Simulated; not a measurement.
# How long does CCSD(T) take for C2H4AlF?

C2H4AlF has 8 atoms, and is taken here with a charge of +1 and with spin multiplicity 2. A run at the CCSD(T)/cc-pVDZ level (80 basis functions) finished in 57 s, on 1 thread of an Arm Neoverse V1. Every run below took under five minutes.

Neighbour distances include: Al–F 1.65 Å, Al–C 1.93 Å, C–C 1.34 Å, Al–H 1.58 Å. Single points, run with an electronic-structure code. Settings: cc-pVDZ (80 functions); unrestricted. Hardware for each run: 1 thread of an Arm Neoverse V1.

| Method | Energy (hartree) | Correlation energy (hartree) | Wall time | Notes |
| --- | --- | --- | --- | --- |
| BLYP | −420.51077 | – | 21 s |  |
| PBE | −420.20943 | – | 24 s |  |
| r²SCAN | −420.43279 | – | 56 s |  |
| HF | −419.13701 | – | 9.0 s |  |
| B3LYP | −420.57057 | – | 26 s |  |
| PBE0 | −420.23497 | – | 33 s |  |
| ωB97M-V | −420.45807 | – | 4.8 min |  |
| B2PLYP | −420.25998 | – | 32 s | 8 frozen orbitals |
| MP2 | −419.59657 | −0.45955 | 6.3 s | 8 frozen orbitals |
| RPA@PBE | −419.88371 | −0.84207 | 38 s | 8 frozen orbitals |
| CCSD(T) | −419.64877 | −0.51175 | 57 s | 8 frozen orbitals |

No ratio to PBE is drawn for the higher levels, because of different settings or searches for a lower state. MP2 gives 90 % of the correlation energy of CCSD(T).

The CCSD(T) run was launched with `dft run in.yaml --threads 1 --pin off --max-ram 2610MiB --events-out events.jsonl --progress --plain --runs-dir runs`.

Each time is the wall time of a single run on a host shared with other jobs, which makes it rough. The times of the program are those of a development build of December 2026. Unless noted, its times include a search for a lower state from other starts. Results belong to these settings; their convergence is not shown here.
